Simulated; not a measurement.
The cost of calculations on C4H5F3O

C4H5F3O (SMILES CC(F)OC(F)=CF) has 13 atoms, and is taken here as neutral and with spin multiplicity 1. A run at the r²SCAN-D4/def2-SVP level (137 basis functions) took 1.5 s, on 4 threads of an Arm Neoverse V2. Every run below took under ten seconds.

Neighbour distances: C–F 1.34 to 1.38 Å, C–O 1.34 to 1.40 Å, C–C 1.33 to 1.51 Å, C–H 1.08 to 1.10 Å. Single points, run with an electronic-structure code. Each run used 4 threads of an Arm Neoverse V2.

Method     Basis                     Energy (hartree)  Wall time  Notes
r²SCAN-D4  def2-SVP (137 functions)  −529.48318        1.5 s      no search from other starts
HF         STO-3G (45 functions)     −520.44683        0.14 s

No cost ratio is given, since the runs differ in settings.

The r²SCAN-D4/def2-SVP run was launched with:
    dft run input.yaml --threads 4 --pin off --max-ram 7830MiB --events-out events.jsonl --progress --plain --runs-dir runs

Each time is the wall time of a single run on a shared host, where other jobs can slow it. The times of the program are those of a development build of December 2026. Unless noted, its times include a search for a lower state from other starts. The results hold for the settings shown, and need not be converged.
